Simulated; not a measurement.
# The cost of calculations on LaPd2Al3

The system is a crystal of composition LaPd2Al3. A relaxation of cell and atoms at the r²SCAN level (6 atoms, 9×9×10 k mesh) took 2.0 min, on 1 thread of an Arm Neoverse V2.

Starting cell: 6 atoms, space group P6/mmm, edges of 5.514, 5.514 and 4.235 Å, angles of 90°, 90° and 120°, 18.59 Å³ per atom. Relaxations of cell and atoms, run with an electronic-structure code. Settings: a 9×9×10 k mesh; no spin polarisation. Each run used 1 thread of an Arm Neoverse V2.

| Method | Basis | Relaxed volume (Å³/atom) | Gap (eV) | Wall time |
| --- | --- | --- | --- | --- |
| PBE | PAW, 420 eV | 18.85 | none | 67 s |
| r²SCAN | PAW, 500 eV | 18.59 | none | 2.0 min |

No ratio is drawn from the two times, since the runs differ in settings.

The r²SCAN run was launched with `dft run input.yaml --threads 1 --pin off --max-ram 2560MiB --backend cpu --events-out ev --progress --plain --runs-dir out`.

Times are wall-clock times, each measured once on a host shared with other jobs, which makes it rough. The times of the program are those of a development build of December 2026. Results belong to these settings; their convergence is not shown here.
